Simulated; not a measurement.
# What BLYP and CCSD(T) cost for WH2SO3

WH2SO3 (SMILES [O]=[W]([OH])([OH])=[S]) has 7 atoms, and is taken here as neutral and with spin multiplicity 1. A run at the CCSD(T)/def2-TZVPP level (219 basis functions) took 3.1 min, on 4 threads of an Arm Neoverse V1. Every run below took under five minutes.

Neighbour distances: W–S 2.14 Å, W–O 1.70 to 1.88 Å, O–H 0.96 Å. Single points, computed with an electronic-structure code. Settings: core potential. Hardware for each run: 4 threads of an Arm Neoverse V1.

| Method | Basis | Energy (hartree) | Correlation energy (hartree) | HOMO–LUMO gap (eV) | Dipole (D) | Wall time | Notes |
| --- | --- | --- | --- | --- | --- | --- | --- |
| BLYP-D4 | def2-TZVPP (219 functions) | −692.48534 | – | 3.41 | – | 2.3 s |  |
| revPBE-D4 | def2-TZVPP (219 functions) | −692.45263 | – | 3.46 | – | 2.0 s |  |
| B97M-V | def2-TZVPP (219 functions) | −692.32522 | – | 3.93 | – | 9.5 s |  |
| r²SCAN-D4 | def2-TZVPP (219 functions) | −692.41042 | – | 3.81 | 2.90 | 5.5 s | also forces |
| CAM-B3LYP-D4 | def2-TZVPP (219 functions) | −692.37936 | – | 7.74 | – | 3.1 s |  |
| HSE06-D4 | def2-TZVPP (219 functions) | −692.08792 | – | 4.64 | – | 3.0 s |  |
| PBE0-D4 | def2-TZVPP (219 functions) | −692.10530 | – | 5.41 | – | 2.7 s |  |
| B2PLYP | def2-TZVPP (219 functions) | −692.11909 | – | – | – | 5.5 s | 8 frozen orbitals |
| MP2 | def2-QZVPP (382 functions) | −691.51524 | −1.54114 | – | – | 16 s | 8 frozen orbitals |
| RPA@PBE | def2-TZVPP (219 functions) | −691.88568 | −2.02336 | – | – | 6.0 s | 8 frozen orbitals |
| CCSD(T) | def2-TZVPP (219 functions) | −691.38363 | −1.43215 | – | – | 3.1 min | 8 frozen orbitals |

With matching settings and hardware, B2PLYP/def2-TZVPP took about 2.4 times as long as BLYP-D4/def2-TZVPP, RPA@PBE/def2-TZVPP about 2.6 times and CCSD(T)/def2-TZVPP about 79 times. No ratio to BLYP-D4/def2-TZVPP is drawn for r²SCAN-D4/def2-TZVPP or MP2/def2-QZVPP, since the runs differ in settings.

The CCSD(T)/def2-TZVPP run was launched with `dft run in.yaml --threads 4 --pin off --events-out ev --progress --plain --max-ram 10444MiB`.

Each time is the wall time of a single run on a shared host, where other jobs can slow it. The program was a development build of December 2026, and later builds may differ in speed. Unless noted, its times include a search for a lower state from other starts. The results hold for the settings shown, and need not be converged.
